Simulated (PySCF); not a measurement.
# C5H14Ge: results and run times by method

C5H14Ge (SMILES CC[CH2][GeH2][CH2]C) has 20 atoms, and is taken here as neutral and with spin multiplicity 1. An NMR calculation at the PBE0/pcSseg-1 level (196 basis functions) took 32 s in PySCF, on 1 thread of an AMD EPYC 7R13 (Zen 3). Every run below took under a minute.

Neighbour distances: Ge–C 1.98 to 1.99 Å, C–C 1.52 Å, Ge–H 1.51 Å, C–H 1.09 Å. NMR calculations, run with PySCF 2.14.0 (with in-house routines). Settings: density fitting.

| Method | Basis | Mean C shielding (ppm) | Mean H shielding (ppm) | HOMO–LUMO gap (eV) | Wall time | Hardware | Notes |
| --- | --- | --- | --- | --- | --- | --- | --- |
| HSE06 | pcSseg-0 (98 functions) | 179.4 | 31.75 | 8.79 | 32 s | 1 thread, Arm Neoverse N1 |  |
| PBE0 | pcSseg-1 (196 functions) | 170.1 | 30.18 | 9.04 | 32 s | 1 thread, AMD EPYC 7R13 (Zen 3) | also field gradients and fields on a grid |

No cost ratio is given, since the runs differ in hardware and settings.

Times are wall-clock times, each measured once on a host shared with other jobs, which makes it rough. Results belong to these settings; their convergence is not shown here.
